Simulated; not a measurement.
# Ga31Sb33 at 2 levels of theory: results, times and hardware

The system is a supercell of composition Ga31Sb33 with a charge of −2 per cell. A run at the HSE06 level (64 atoms, 1×1×1 shifted k mesh) finished in 53 s, on one NVIDIA GB200 GPU and 8 threads of an Arm Neoverse V2. Every run below took under a minute.

Cell: 64 atoms, edges of 12.227 Å, angles of 90°, 28.56 Å³ per atom. Single point with forces, populations and analysis of states, computed with an electronic-structure code. Settings: plane waves to 420 eV with PAW; a 1×1×1 shifted k mesh; no spin polarisation; symmetry off. HSE06 took 53 s on one NVIDIA GB200 GPU and 8 threads of an Arm Neoverse V2. Result: largest force 0.057 eV/Å.

At one k point in this cell, the results of HSE06 may be off.

Starting cell: 64 atoms, edges of 12.227 Å, angles of 90°, 28.56 Å³ per atom. Its atoms' positions may differ from those above. Relaxation of the atoms, computed with an electronic-structure code. Further output: populations. Settings: plane waves to 420 eV with PAW; a 1×1×1 shifted k mesh; no spin polarisation; symmetry off. PBEsol took 6.6 s on one NVIDIA GB200 GPU and 8 threads of an Arm Neoverse V2. Result: gap 0.45 eV.

The HSE06 run was launched with `dft run in.yaml --threads 8 --pin off --max-ram 118750MiB --runs-dir r --events-out ev --progress --plain --backend cuda --devices 0, --max-vram 170GiB`.

Times are wall-clock times, each measured once on a shared host, where other jobs can slow it. Other jobs may have used the GPU too. The program was a development build of December 2026, and later builds may differ in speed. Gaps lie between the cell's highest filled and lowest empty level on the k mesh. The results hold for the settings shown, and need not be converged.
